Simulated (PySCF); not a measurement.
# Timings for C2H7Ge2P: PBE, B3LYP and more

C2H7Ge2P (SMILES C#[C][GeH2][PH][GeH3]) has 12 atoms, and is taken here as neutral and with spin multiplicity 1. An NMR calculation at the B3LYP/pcSseg-1 level (175 basis functions) took 21 s in PySCF, on 1 thread of an Arm Neoverse V1. Every run below took under a minute.

Neighbour distances include: Ge–P 2.32 to 2.33 Å, Ge–C 1.90 Å, C–C 1.22 Å, Ge–H 1.54 Å. NMR calculations, computed with PySCF 2.14.0 (with in-house routines). Settings: pcSseg-1 (175 functions); density fitting. Hardware for each run: 1 thread of an Arm Neoverse V1.

| Method | Mean C shielding (ppm) | Mean H shielding (ppm) | HOMO–LUMO gap (eV) | Wall time |
| --- | --- | --- | --- | --- |
| KT2 | 97.3 | 27.42 | 5.04 | 29 s |
| PBE | 87.3 | 27.47 | 5.06 | 30 s |
| B3LYP | 85.5 | 27.79 | 6.57 | 21 s |
| PBE0 | 89.0 | 27.62 | 6.98 | 25 s |
| mPW1PW91 | 88.5 | 27.68 | 7.00 | 25 s |

With matching settings and hardware, B3LYP took about 0.69 times as long as PBE. A ratio under one can come from fewer iterations or a quieter host. No ratio to PBE is drawn for PBE0 or mPW1PW91, because of possibly different loads on the hosts.

Times are wall-clock times, each measured once on a shared host, where other jobs can slow it. Results belong to these settings; their convergence is not shown here.
